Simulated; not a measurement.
C3H2FMg at 3 levels of theory: results, times and hardware

C3H2FMg (SMILES [CH2-]C#[C][Mg][F]) has 7 atoms, and is taken here with a charge of −1 and with spin multiplicity 1. A run at the CCSD(T)/def2-SVPD level (120 basis functions) needed 7.8 s, on 2 threads of an AMD EPYC 9B45 (Zen 5).

Neighbour distances: Mg–F 1.82 Å, Mg–C 1.99 Å, C–C 1.28 to 1.36 Å, C–H 1.09 Å. Single points, run with an electronic-structure code. Hardware for each run: 2 threads of an AMD EPYC 9B45 (Zen 5).

Method   Basis                        Energy (hartree)  Correlation energy (hartree)  HOMO–LUMO gap (eV)  Wall time  Notes
PBE0     def2-TZVPD (204 functions)   −415.19230        –                             2.14                2.2 s      also forces
MP2      def2-TZVPPD (220 functions)  −414.82653        −0.94819                      –                   2.4 s      5 frozen orbitals
CCSD(T)  def2-SVPD (120 functions)    −414.27340        −0.70988                      –                   7.8 s      5 frozen orbitals

No ratio to PBE0/def2-TZVPD is drawn for MP2/def2-TZVPPD or CCSD(T)/def2-SVPD, since the runs differ in settings. The highest filled level lies above zero in at least one run, where the extra charge is then held only by the finite basis.

The CCSD(T)/def2-SVPD run was launched with:
    dft run input.yaml --threads 2 --pin off --max-ram 4350MiB --events-out events.jsonl --progress --plain --runs-dir runs

Times are wall-clock times, each measured once on a shared host, where other jobs can slow it. The program was a development build of December 2026, and later builds may differ in speed. Unless noted, its times include a search for a lower state from other starts. The results hold for the settings shown, and need not be converged.
